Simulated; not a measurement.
# SiH3SeO at 6 levels of theory: results, times and hardware

SiH3SeO has 6 atoms, and is taken here with a charge of −1 and with spin multiplicity 1. A run at the CCSD(T)/def2-TZVPPD level (196 basis functions) needed 59 s, on 2 threads of an Intel Xeon Platinum 8488C (Sapphire Rapids).

Neighbour distances: Si–Se 2.19 Å, Si–H 1.55 Å, O–H 0.96 to 0.98 Å. No bond of normal length joins H2O and SiHSe, which come within 2.55 Å. Single points, run with an electronic-structure code. Settings: def2-TZVPPD (196 functions). Each run used 2 threads of an Intel Xeon Platinum 8488C (Sapphire Rapids).

| Method | Energy (hartree) | Correlation energy (hartree) | HOMO–LUMO gap (eV) | Wall time | Notes |
| --- | --- | --- | --- | --- | --- |
| PBE-D4 | −2767.60526 | – | – | 1.6 s |  |
| r²SCAN-D4 | −2768.11082 | – | – | 2.9 s |  |
| B3LYP-D4 | −2768.25797 | – | – | 3.0 s |  |
| PBE0-D4 | −2767.70350 | – | 3.25 | 2.6 s |  |
| ωB97M-V | −2768.00456 | – | – | 7.5 s |  |
| CCSD(T) | −2766.18179 | −0.70860 | – | 59 s | 15 frozen orbitals |

At the same numerical settings on the same kind of machine, r²SCAN-D4 took about 1.8 times as long as PBE-D4, ωB97M-V about 4.6 times and CCSD(T) about 35 times.

The CCSD(T) run was launched with `dft run in.yaml --threads 2 --pin off --events-out ev --progress --plain --max-ram 4352MiB`.

Times are wall-clock times, each measured once on a host shared with other jobs, which makes it rough. The times of the program are those of a development build of December 2026. Unless noted, its times include a search for a lower state from other starts. Results belong to these settings; their convergence is not shown here.
